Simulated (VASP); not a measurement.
# What LDA and r²SCAN cost for CaMg

The system is a crystal of composition CaMg. A relaxation of cell and atoms at the r²SCAN level (2 atoms, 10×10×10 k mesh) needed 2.5 min in VASP, with 1 MPI rank on an Intel Xeon 6975P-C (Granite Rapids). Every run below took under five minutes.

Starting cell: 2 atoms, space group Pm-3m, edges of 3.966 Å, angles of 90°, 31.19 Å³ per atom. Relaxations of cell and atoms, run with VASP 6.6.1. Settings: plane waves to 600 eV with PAW (Ca_sv, Mg); a 10×10×10 k mesh; no spin polarisation. Each one ran with 1 MPI rank on an Intel Xeon 6975P-C (Granite Rapids).

| Method | Relaxed volume (Å³/atom) | Gap (eV) | Wall time |
| --- | --- | --- | --- |
| LDA | 28.58 | none | 27 s |
| r²SCAN | 31.35 | none | 2.5 min |

No cost ratio is given, because of possibly different numbers of steps. The cell relaxes to 31.35 Å³ per atom with r²SCAN, against 28.58 with LDA. The time of r²SCAN includes a first step with PBE, which took 10 s.

Each step of the r²SCAN run was launched with `mpirun -np 1 vasp_std > vasp.out`.

Times are wall-clock times, each measured once on a host shared with other jobs, which makes it rough. Results belong to these settings; their convergence is not shown here.
